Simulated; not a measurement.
# The cost of calculations on Si2HO3F

Si2HO3F (SMILES O[Si]12O[Si]1(F)O2) has 7 atoms, and is taken here as neutral and with spin multiplicity 1. A run at the MP2/def2-TZVPP level (222 basis functions) finished in 11 s, on 1 thread of an Arm Neoverse V2. Every run below took under a minute.

Neighbour distances: Si–Si 2.51 Å, Si–F 1.66 Å, Si–O 1.61 to 1.98 Å, O–H 0.98 Å. Single points, computed with an electronic-structure code. Hardware for each run: 1 thread of an Arm Neoverse V2.
- PBE0 (def2-TZVPD, 255 functions; also forces): 23 s; energy −904.88546 hartree, HOMO–LUMO gap 4.83 eV, dipole 4.89 D
- MP2 (def2-TZVPP, 222 functions; 14 frozen orbitals): 11 s; energy −904.00088 hartree, correlation energy −1.17446 hartree
- CCSD(T) (def2-SVP, 97 functions; 14 frozen orbitals): 17 s; energy −903.13139 hartree, correlation energy −0.95144 hartree

No ratio to PBE0/def2-TZVPD is drawn for MP2/def2-TZVPP or CCSD(T)/def2-SVP, since the runs differ in settings.

The MP2/def2-TZVPP run was launched with `dft run input.yaml --threads 1 --pin off --max-ram 2610MiB --events-out events.jsonl --progress --plain --runs-dir runs`.

Each time is the wall time of a single run on a shared host, where other jobs can slow it. The times of the program are those of a development build of December 2026. Unless noted, its times include a search for a lower state from other starts. The results hold for the settings shown, and need not be converged.
